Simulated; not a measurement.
Timings for C6H4BrFO: r²SCAN, CCSD(T) and more

C6H4BrFO (SMILES Oc1cc(F)ccc1Br) has 13 atoms, and is taken here as neutral and with spin multiplicity 1. A run at the CCSD(T)/def2-SVP level (164 basis functions) took 2.2 min, on 2 threads of an Intel Xeon at 2.7 GHz.

Neighbour distances include: C–Br 1.89 Å, C–F 1.34 Å, C–O 1.35 Å, C–C 1.39 to 1.41 Å. Single points, run with an electronic-structure code. Hardware for each run: 2 threads of an Intel Xeon at 2.7 GHz.

Method   Basis                       Energy (hartree)  Correlation energy (hartree)  Wall time  Notes
MP2      def2-TZVPP (352 functions)  −2978.09338       −1.69390                      33 s       17 frozen orbitals
CCSD(T)  def2-SVP (164 functions)    −2977.06350       −1.44919                      2.2 min    17 frozen orbitals

No ratio is drawn from the two times, since the runs differ in settings.

Another geometry was used too. Neighbour distances include: C–Br 1.90 Å, C–F 1.35 Å, C–O 1.35 Å, C–C 1.38 to 1.40 Å. Single point, computed with an electronic-structure code. Settings: def2-SVP (164 functions); no search from other starts. r²SCAN-D4 took 3.3 s on 2 threads of an Intel Xeon at 2.7 GHz. Result: energy −2979.43347 hartree.

The CCSD(T)/def2-SVP run was launched with:
    dft run input.yaml --threads 2 --pin off --max-ram 5220MiB --events-out events.jsonl --progress --plain --runs-dir runs

Times are wall-clock times, each measured once on a host shared with other jobs, which makes it rough. The times of the program are those of a development build of December 2026. Unless noted, its times include a search for a lower state from other starts. The results hold for the settings shown, and need not be converged.
